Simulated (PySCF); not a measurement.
How long does G₀W₀@PBE0 take for ScCl2F?

The system is ScCl2F in a periodic box. A run at the G₀W₀@PBE0 level (4 atoms, 1×1×1 k mesh) took 80 s in PySCF, on 2 threads of an Intel Xeon at 2.7 GHz, building on an earlier run. Every run below took under five minutes.

Cell: 4 atoms, edges of 12.000, 13.000 and 12.000 Å, angles of 90°. Single points, computed with PySCF 2.14.0. Settings: Gaussian basis pob-tzvp-rev2 (all-electron); a 1×1×1 k mesh; no spin polarisation; integrals read from an earlier run. Hardware for each run: 2 threads of an Intel Xeon at 2.7 GHz.

Method     Gap (eV)  Correlation energy (eV/atom)  Wall time  Notes
RPA@PBE    –         −6.945                        79 s       16 frozen bands; time includes a second solve with a finite-size correction
G₀W₀@PBE0  10.58     –                             80 s       16 frozen bands

No ratio is drawn from the two times, because of a start from an earlier run. The 10.58 eV of G₀W₀@PBE0 is a quasiparticle gap; its starting point has 6.45 eV.

The G₀W₀@PBE0 run was launched with:
    OMP_NUM_THREADS=2 python -u run.py > log

Times are wall-clock times, each measured once on a shared host, where other jobs can slow it. Gaps lie between the cell's highest filled and lowest empty level on the k mesh. Results belong to these settings; their convergence is not shown here.
